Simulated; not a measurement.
# C4H4BFS: results and run times by method

C4H4BFS (SMILES Bc1cc(F)cs1) has 11 atoms, and is taken here as neutral and with spin multiplicity 1. A run at the CCSD(T)/def2-SVP level (122 basis functions) needed 37 s, on 2 threads of an Intel Xeon at 2.5 GHz (Skylake/Cascade Lake). Every run below took under a minute.

Neighbour distances include: C–S 1.71 to 1.75 Å, C–F 1.33 Å, C–C 1.38 to 1.41 Å, B–C 1.52 Å. Single points, computed with an electronic-structure code. Hardware for each run: 2 threads of an Intel Xeon at 2.5 GHz (Skylake/Cascade Lake).

| Method | Basis | Energy (hartree) | Correlation energy (hartree) | Wall time | Notes |
| --- | --- | --- | --- | --- | --- |
| MP2 | def2-TZVPP (284 functions) | −676.68574 | −1.14686 | 25 s | 11 frozen orbitals |
| CCSD(T) | def2-SVP (122 functions) | −676.06744 | −0.99261 | 37 s | 11 frozen orbitals |

No ratio is drawn from the two times, since the runs differ in settings.

Another geometry was used too. Neighbour distances include: C–S 1.70 to 1.75 Å, C–F 1.34 Å, C–C 1.37 to 1.40 Å, B–C 1.52 Å. Single point, run with an electronic-structure code. Settings: def2-SVP (122 functions); no search from other starts. r²SCAN-D4 took 6.3 s on 2 threads of an Intel Xeon at 2.5 GHz (Skylake/Cascade Lake). Result: energy −677.17551 hartree, HOMO–LUMO gap 3.61 eV.

The CCSD(T)/def2-SVP run was launched with `dft run input.yaml --threads 2 --pin off --max-ram 5220MiB --events-out events.jsonl --progress --plain --runs-dir runs`.

Each time is the wall time of a single run on a host shared with other jobs, which makes it rough. The program was a development build of December 2026, and later builds may differ in speed. Unless noted, its times include a search for a lower state from other starts. Results belong to these settings; their convergence is not shown here.
